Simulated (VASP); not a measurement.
# CsTa2: results and run times by method

The system is a crystal of composition CsTa2. A run at the HSE06 level (6 atoms, 2×2×2 k mesh) needed 17 min in VASP, with 1 MPI rank on an AMD EPYC (Zen 5).

Cell: 6 atoms, space group Fd-3m, edges of 6.223 Å, angles of 60°, 28.40 Å³ per atom. Single points with fields on a grid, run with VASP 6.6.1. Settings: no spin polarisation.
- PBE (plane waves to 500 eV with PAW (Cs_sv, Ta_pv); 4×4×4 mesh): 1.9 min with 1 MPI rank on an Intel Xeon (Emerald Rapids); no gap, pressure −5.2 GPa
- HSE06 (plane waves to 400 eV with PAW (Cs_sv, Ta_pv); 2×2×2 mesh): 17 min with 1 MPI rank on an AMD EPYC (Zen 5); no gap, pressure −3.6 GPa

No cost ratio is given, since the runs differ in hardware and settings. The time of HSE06 includes a first step with PBE, which took 18 s.

Each step of the HSE06 run was launched with `mpirun -np 1 vasp_std > vasp.out`.

Each time is the wall time of a single run on a shared host, where other jobs can slow it. The 2×2×2 mesh is coarse, and a denser one would cost more. Results belong to these settings; their convergence is not shown here.
